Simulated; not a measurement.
# The cost of calculations on C4H6F2

C4H6F2 has 12 atoms, and is taken here with a charge of −1 and with spin multiplicity 2. A run at the B3LYP5/def2-TZVP level (222 basis functions) needed 6.5 s, on 4 threads of an AMD EPYC 9R45 (Zen 5).

Neighbour distances: C–F 1.37 Å, C–C 1.52 to 1.54 Å, C–H 1.09 Å. Single point, run with an electronic-structure code. Settings: def2-SVP (114 functions); unrestricted. B97M-V took 6.0 s on 4 threads of an AMD EPYC 9R45 (Zen 5). Result: energy −355.22618 hartree.

Another geometry was used too. Neighbour distances: C–F 1.53 Å, C–C 1.70 to 1.73 Å, C–H 1.22 to 1.23 Å. The geometry need not be a minimum. Single point with forces, computed with an electronic-structure code. Settings: def2-TZVP (222 functions); unrestricted. B3LYP5 took 6.5 s on 4 threads of an AMD EPYC 9R45 (Zen 5). Result: energy −355.47405 hartree.

The B3LYP5/def2-TZVP run was launched with `dft run in.yaml --threads 4 --pin off --events-out ev --progress --plain --max-ram 10444MiB`.

Each time is the wall time of a single run on a shared host, where other jobs can slow it. The times of the program are those of a development build of December 2026. Unless noted, its times include a search for a lower state from other starts. The results hold for the settings shown, and need not be converged.
